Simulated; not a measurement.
The cost of calculations on C4H5BFN

C4H5BFN (SMILES NC1=CB(F)C=C1) has 12 atoms, and is taken here as neutral and with spin multiplicity 1. A run at the CCSD(T)/def2-SVP level (123 basis functions) needed 10 s, on 2 threads of an Intel Xeon 6975P-C (Granite Rapids).

Neighbour distances include: B–F 1.33 Å, C–N 1.35 Å, C–C 1.34 to 1.51 Å, B–C 1.53 to 1.61 Å. Single points, computed with an electronic-structure code. Each one ran with 2 threads of an Intel Xeon 6975P-C (Granite Rapids).

Method   Basis                       Energy (hartree)  Correlation energy (hartree)  Wall time  Notes
MP2      def2-TZVPP (287 functions)  −334.29175        −1.16908                      6.3 s      7 frozen orbitals
CCSD(T)  def2-SVP (123 functions)    −333.75686        −1.01905                      10 s       7 frozen orbitals

No cost ratio is given, since the runs differ in settings.

Another geometry was used too. Neighbour distances include: B–F 1.32 Å, C–N 1.35 Å, C–C 1.33 to 1.49 Å, B–C 1.53 to 1.60 Å. Single point, computed with an electronic-structure code. Settings: def2-SVP (123 functions); no search from other starts. r²SCAN-D4 took 1.2 s on 2 threads of an Intel Xeon 6975P-C (Granite Rapids). Result: energy −334.47939 hartree, HOMO–LUMO gap 2.26 eV.

The CCSD(T)/def2-SVP run was launched with:
    dft run input.yaml --threads 2 --pin off --max-ram 5220MiB --events-out events.jsonl --progress --plain --runs-dir runs

Each time is the wall time of a single run on a host shared with other jobs, which makes it rough. The times of the program are those of a development build of December 2026. Unless noted, its times include a search for a lower state from other starts. Results belong to these settings; their convergence is not shown here.
